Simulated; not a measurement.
# The cost of calculations on Au3F8

The system is a periodic cell of composition Au3F8. A relaxation of cell and atoms at the r²SCAN level (22 atoms, 8×4×6 k mesh) took 32 min, on 8 threads of an AMD EPYC 7R43 (Zen 3).

Starting cell: 22 atoms, space group P2_1/c, edges of 5.804, 10.796 and 8.098 Å, angles of 90°, 132.3° and 90°, 17.05 Å³ per atom. Relaxation of cell and atoms, computed with an electronic-structure code. Further output: populations. Settings: plane waves to 500 eV with PAW; an 8×4×6 k mesh; spin-polarised. r²SCAN took 32 min on 8 threads of an AMD EPYC 7R43 (Zen 3). Result: relaxed volume 14.76 Å³/atom, gap 1.16 eV, net moment 2.00 μB.

Starting cell: 22 atoms, space group P2_1/c, edges of 5.205, 10.716 and 7.741 Å, angles of 90°, 132.2° and 90°, 14.54 Å³ per atom. Relaxation of cell and atoms, run with an electronic-structure code. Further output: populations. Settings: plane waves to 420 eV with PAW; a 4×2×4 k mesh; spin-polarised. PBE took 9.0 min on 8 threads of an AMD EPYC 7R43 (Zen 3). Result: relaxed volume 17.05 Å³/atom, gap 0.56 eV, net moment 2.00 μB.

The r²SCAN run was launched with `dft run input.yaml --threads 8 --pin off --max-ram 20480MiB --backend cpu --events-out ev --progress --plain --runs-dir out`.

Times are wall-clock times, each measured once on a host shared with other jobs, which makes it rough. The times of the program are those of a development build of December 2026. With spin, its times can include a search for a lower state. Gaps are read on the k mesh, which can miss the band edges. Some runs may not have reached the lowest state. The results hold for the settings shown, and need not be converged.
